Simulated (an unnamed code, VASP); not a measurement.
# What PBE and B3LYP cost for P

The system is a crystal of composition P. A run at the B3LYP level (2 atoms, 4×4×4 k mesh) took 1.9 min in VASP, with 1 MPI rank on an AMD EPYC (Zen 5).

Cell: 2 atoms, space group R-3m, edges of 3.710 Å, angles of 55.4°, 16.14 Å³ per atom. Single points with forces and stress, run with VASP 6.6.1. Settings: no spin polarisation.

| Method | Basis | k mesh | Gap (eV) | Pressure (GPa) | Largest force (eV/Å) | Wall time | Hardware |
| --- | --- | --- | --- | --- | --- | --- | --- |
| PBE-D3(BJ) | PAW (P), 520 eV | 6×6×6 | none | −3.1 | 0.017 | 14 s | 1 MPI rank, Intel Xeon Platinum 8259CL (Cascade Lake) |
| PBEsol | PAW (P), 520 eV | 6×6×6 | none | −2.0 | 0.044 | 10 s | 1 MPI rank, Intel Xeon 6975P-C (Granite Rapids) |
| r²SCAN-D4 | PAW (P), 520 eV | 6×6×6 | none | −1.6 | 0.254 | 20 s | 1 MPI rank, Intel Xeon 6975P-C (Granite Rapids) |
| B3LYP | PAW (P), 400 eV | 4×4×4 | none | 5.2 | 0.608 | 1.9 min | 1 MPI rank, AMD EPYC (Zen 5) |
| HSE06 | PAW (P), 520 eV | 6×6×6 | none | −2.2 | 0.328 | 15 min | 1 MPI rank, Intel Xeon 6975P-C (Granite Rapids) |

No ratio to PBE-D3(BJ) is drawn for r²SCAN-D4, B3LYP or HSE06, since the runs differ in hardware and settings. The times of r²SCAN-D4, B3LYP and HSE06 include a first step with PBE, which took 4.1 s, 3.5 s and 5.6 s. A busy host probably lengthened the run of HSE06.

The starting cell is the same as above. Relaxations of cell and atoms, run with the unnamed code. Further output: fields on a grid. Settings: a 15×15×15 k mesh; no spin polarisation.

| Method | Basis | Relaxed volume (Å³/atom) | Gap (eV) |
| --- | --- | --- | --- |
| PBEsol-D3(BJ) | PAW, 420 eV | 13.83 | none |
| r²SCAN | PAW, 500 eV | 16.06 | none |

Each step of the B3LYP run was launched with `mpirun -np 1 vasp_std > vasp.out`.

Each time is the wall time of a single run on a shared host, where other jobs can slow it. The 4×4×4 mesh is coarse, and a denser one would cost more. Results belong to these settings; their convergence is not shown here.
